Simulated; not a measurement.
# CH5Al at 2 levels of theory: results, times and hardware

CH5Al has 7 atoms, and is taken here as neutral and with spin multiplicity 1. A run at the r²SCAN-D4/def2-SVP level (57 basis functions) needed 1.2 s, on 1 thread of an Arm Neoverse V2. Every run below took under ten seconds.

Neighbour distances: Al–C 2.01 Å, C–H 1.10 Å. No bond of normal length joins CH3Al, H and H, which come within 0.83 Å. Single points, run with an electronic-structure code. Each run used 1 thread of an Arm Neoverse V2.

| Method | Basis | Energy (hartree) | Wall time | Notes |
| --- | --- | --- | --- | --- |
| r²SCAN-D4 | def2-SVP (57 functions) | −283.29874 | 1.2 s | no search from other starts |
| HF | STO-3G (19 functions) | −279.21554 | 0.08 s |  |

No cost ratio is given, since the runs differ in settings.

The r²SCAN-D4/def2-SVP run was launched with `dft run input.yaml --threads 1 --pin off --max-ram 2610MiB --events-out events.jsonl --progress --plain --runs-dir runs`.

Times are wall-clock times, each measured once on a host shared with other jobs, which makes it rough. The program was a development build of December 2026, and later builds may differ in speed. Unless noted, its times include a search for a lower state from other starts. The results hold for the settings shown, and need not be converged.
